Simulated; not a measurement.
# Si3NH8Cl at 3 levels of theory: results, times and hardware

Si3NH8Cl (SMILES [SiH3]N[SiH]([SiH3])Cl) has 13 atoms, and is taken here as neutral and with spin multiplicity 1. A run at the CCSD(T)/def2-SVP level (126 basis functions) finished in 13 s, on 2 threads of an Intel Xeon Platinum 8259CL (Cascade Lake).

Neighbour distances include: Si–Cl 2.11 Å, Si–Si 2.35 Å, Si–N 1.74 to 1.76 Å, Si–H 1.50 to 1.51 Å. Single points, run with an electronic-structure code. Each run used 2 threads of an Intel Xeon Platinum 8259CL (Cascade Lake).
- MP2 (def2-TZVPP, 311 functions; 21 frozen orbitals): 15 s; energy −1386.35451 hartree, correlation energy −0.77666 hartree
- CCSD(T) (def2-SVP, 126 functions; 21 frozen orbitals): 13 s; energy −1385.73301 hartree, correlation energy −0.69437 hartree

No cost ratio is given, since the runs differ in settings.

Another geometry was used too. Neighbour distances include: Si–Cl 2.04 Å, Si–Si 2.31 Å, Si–N 1.73 Å, Si–H 1.46 to 1.47 Å. Single point, computed with an electronic-structure code. Settings: def2-SVP (126 functions); no search from other starts. r²SCAN-D4 took 4.2 s on 2 threads of an Intel Xeon Platinum 8259CL (Cascade Lake). Result: energy −1387.71767 hartree, HOMO–LUMO gap 5.25 eV.

The CCSD(T)/def2-SVP run was launched with `dft run input.yaml --threads 2 --pin off --max-ram 5220MiB --events-out events.jsonl --progress --plain --runs-dir runs`.

Times are wall-clock times, each measured once on a host shared with other jobs, which makes it rough. The times of the program are those of a development build of December 2026. Unless noted, its times include a search for a lower state from other starts. The results hold for the settings shown, and need not be converged.
